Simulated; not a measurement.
# What PBE and r²SCAN cost for Sn5H

The system is a crystal of composition Sn5H. A run at the r²SCAN level (6 atoms, 14×14×14 k mesh) took 3.0 min, on 1 thread of an Arm Neoverse V2. Every run below took under ten minutes.

Starting cell: 6 atoms, space group I4/mmm, edges of 13.098 Å, angles of 165.3°, 165.3° and 20.8°, 24.05 Å³ per atom. Relaxation of cell and atoms, run with an electronic-structure code. Settings: plane waves to 420 eV with PAW; a 14×14×14 k mesh; no spin polarisation. PBE took 8.3 min on 1 thread of an Arm Neoverse V2. Result: relaxed volume 23.92 Å³/atom, no gap.

Another cell: 6 atoms, space group I4/mmm, edges of 12.722 Å, angles of 164.7°, 164.7° and 21.7°, 23.92 Å³ per atom. Single point with forces and stress, computed with an electronic-structure code. Settings: plane waves to 500 eV with PAW; a 14×14×14 k mesh; no spin polarisation. r²SCAN took 3.0 min on 1 thread of an Arm Neoverse V2. Result: no gap, pressure −1.2 GPa, largest force 0.022 eV/Å.

The r²SCAN run was launched with `dft run input.yaml --threads 1 --pin off --max-ram 2560MiB --backend cpu --events-out ev --progress --plain --runs-dir out`.

Each time is the wall time of a single run on a shared host, where other jobs can slow it. The times of the program are those of a development build of December 2026. Results belong to these settings; their convergence is not shown here.
